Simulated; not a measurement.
# The cost of calculations on Ta23InO59

The system is a supercell of composition Ta23InO59. A run at the HSE06 level (83 atoms, 1×1×1 k mesh) finished in 4.0 min, on 8 threads of an Arm Neoverse V2, building on an earlier run. Every run below took under five minutes.

Cell: 83 atoms, edges of 13.272, 13.272 and 10.709 Å, angles of 90°, 90° and 50.9°, 17.63 Å³ per atom. Single points with forces, computed with an electronic-structure code. Settings: a 1×1×1 k mesh; no spin polarisation. Each one ran with 8 threads of an Arm Neoverse V2.

| Method | Basis | Gap (eV) | Largest force (eV/Å) | Wall time | Notes |
| --- | --- | --- | --- | --- | --- |
| PBEsol | PAW (an earlier set), 420 eV | 3.16 | 0.019 | 6.8 s | started from an earlier run |
| r²SCAN | PAW (an earlier set), 500 eV | 3.64 | 0.138 | 21 s |  |
| HSE06 | PAW (an earlier set), 420 eV | 4.68 | 0.294 | 4.0 min | started from an earlier run; also populations and analysis of states |

No ratio to PBEsol is drawn for r²SCAN or HSE06, since the runs differ in settings. The gap is 1.52 eV wider with HSE06 than with PBEsol.

The HSE06 run was launched with `dft run input.yaml --threads 8 --pin off --max-ram 19783MiB --backend cpu --events-out ev --progress --plain --runs-dir out`.

Times are wall-clock times, each measured once on a shared host, where other jobs can slow it. The program was a development build of December 2026, and later builds may differ in speed. Gaps lie between the cell's highest filled and lowest empty level on the k mesh. Results belong to these settings; their convergence is not shown here.
